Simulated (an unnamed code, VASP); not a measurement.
# Li2BrCl: results and run times by method

The system is a periodic cell of composition Li2BrCl. A run at the HSE06 level (64 atoms, 1×1×1 k mesh) finished in 9.2 min in VASP, on one NVIDIA H100 GPU and 4 MPI ranks on an AMD EPYC 7R13 (Zen 3).

Cell: 64 atoms, space group P1, edges of 10.500 Å, angles of 90°, 18.09 Å³ per atom. Single point with forces and stress, computed with VASP 6.6.1. Settings: plane waves to 650 eV with PAW (Br, Cl, Li_sv); a 1×1×1 k mesh; no spin polarisation. HSE06 (PRECFOCK = Fast) took 9.2 min on one NVIDIA H100 GPU and 4 MPI ranks on an AMD EPYC 7R13 (Zen 3). Result: gap 6.87 eV, pressure 1.1 GPa, largest force 0.022 eV/Å.

The time of HSE06 includes a first step with PBE, which took 3.0 min. A busy host probably lengthened the run of HSE06.

Starting cell: 64 atoms, space group P1, edges of 10.478 Å, angles of 90°, 17.97 Å³ per atom. Relaxation of the atoms and part of the cell, computed with the unnamed code. Further output: populations. Settings: plane waves to 420 eV with PAW; a 1×1×1 shifted k mesh; no spin polarisation; symmetry off; PBEsol. Result: relaxed volume 18.09 Å³/atom, gap 5.96 eV.

Each step of the HSE06 run was launched with `mpirun -np 4 vasp_gam > vasp.out`.

Times are wall-clock times, each measured once on a shared host, where other jobs can slow it. Other jobs may have used the GPU too. The unnamed code was a development build of December 2026. Gaps are read on the k mesh, which can miss the band edges. The results hold for the settings shown, and need not be converged.
